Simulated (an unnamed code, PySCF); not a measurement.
Timings for C3H7F3Si: r²SCAN, CCSD(T) and more

C3H7F3Si (SMILES FC(F)(F)CC[SiH3]) has 14 atoms, and is taken here as neutral and with spin multiplicity 1. A run at the CCSD(T)/def2-SVP level (137 basis functions) finished in 25 s in the unnamed code, on 4 threads of an Arm Neoverse V1.

Neighbour distances include: Si–C 1.90 Å, C–F 1.35 to 1.36 Å, C–C 1.52 to 1.53 Å, Si–H 1.50 to 1.51 Å. Single points, computed with the unnamed code. Each run used 4 threads of an Arm Neoverse V1.

Method   Basis                       Energy (hartree)  Correlation energy (hartree)  Wall time  Notes
MP2      def2-TZVPP (326 functions)  −706.51241        −1.37813                      6.9 s      11 frozen orbitals
CCSD(T)  def2-SVP (137 functions)    −705.68318        −1.15415                      25 s       11 frozen orbitals

No ratio is drawn from the two times, since the runs differ in settings.

Another geometry was used too. Neighbour distances include: Si–C 1.90 Å, C–F 1.34 Å, C–C 1.51 to 1.52 Å, Si–H 1.49 to 1.50 Å. NMR calculation, computed with PySCF 2.14.0 (with in-house routines). Settings: pcSseg-1 (161 functions); density fitting; PBE0. Result: mean C shielding 128.6 ppm, mean H shielding 28.76 ppm, HOMO–LUMO gap 9.86 eV.

Another geometry was used too. Neighbour distances include: Si–C 1.91 Å, C–F 1.34 to 1.35 Å, C–C 1.52 Å, Si–H 1.46 Å. Single point, run with the unnamed code. Settings: def2-SVP (137 functions); no search from other starts. r²SCAN-D4 took 1.8 s on 4 threads of an Arm Neoverse V1. Result: energy −706.93778 hartree.

The CCSD(T)/def2-SVP run was launched with:
    dft run input.yaml --threads 4 --pin off --max-ram 7830MiB --events-out events.jsonl --progress --plain --runs-dir runs

Times are wall-clock times, each measured once on a shared host, where other jobs can slow it. The unnamed code was a development build of December 2026, and later builds may differ in speed. Unless noted, its times include a search for a lower state from other starts. Results belong to these settings; their convergence is not shown here.
